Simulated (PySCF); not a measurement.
# How long does CAM-B3LYP take for C5H15P?

C5H15P has 21 atoms, and is taken here with a charge of +1 and with spin multiplicity 2. A run at the CAM-B3LYP-D3(BJ)/ma-def2-SVP level (187 basis functions) needed 56 s in PySCF, on 1 thread of an Intel Xeon at 2.7 GHz. Every run below took under five minutes.

Neighbour distances: C–P 1.85 to 1.96 Å, C–H 1.09 Å. Single points, computed with PySCF 2.14.0 (with in-house routines). Settings: ma-def2-SVP (187 functions); unrestricted; density fitting. Each run used 1 thread of an Intel Xeon at 2.7 GHz.
- r²SCAN: 94 s; energy −540.18825 hartree
- CAM-B3LYP-D3(BJ): 56 s; energy −540.21978 hartree

At the same numerical settings on the same kind of machine, CAM-B3LYP-D3(BJ) took about 0.59 times as long as r²SCAN. A ratio under one can come from fewer iterations or a quieter host.

Each time is the wall time of a single run on a shared host, where other jobs can slow it. Results belong to these settings; their convergence is not shown here.
